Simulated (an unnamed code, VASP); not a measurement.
# How long does r²SCAN take for Fe6Al6?

The system is a slab of composition Fe6Al6. A relaxation of the atoms at the r²SCAN level (12 atoms, 10×8×1 k mesh) finished in 2.6 min in the unnamed code, on 4 threads of an AMD EPYC 9R45 (Zen 5).

Starting cell: 12 atoms, edges of 4.021, 4.924 and 19.803 Å, angles of 90°. Relaxation of the atoms, computed with the unnamed code. Further output: fields on a grid. Settings: plane waves to 500 eV with PAW (an earlier set); a 10×8×1 k mesh; no spin polarisation. r²SCAN took 2.6 min on 4 threads of an AMD EPYC 9R45 (Zen 5). Result: no gap.

Another structure of this composition, at the start: 12 atoms, edges of 2.840, 4.017 and 24.043 Å, angles of 90°. Relaxation of the atoms, computed with VASP 6.6.1. Settings: plane waves to 520 eV with PAW (Al, Fe); a 14×10×1 k mesh; no spin polarisation; PBEsol. Result: no gap.

The r²SCAN run was launched with `dft run input.yaml --threads 4 --pin off --max-ram 12288MiB --backend cpu --events-out ev --progress --plain --runs-dir out`.

Each time is the wall time of a single run on a shared host, where other jobs can slow it. The times of the unnamed code are those of a development build of December 2026. The results hold for the settings shown, and need not be converged.
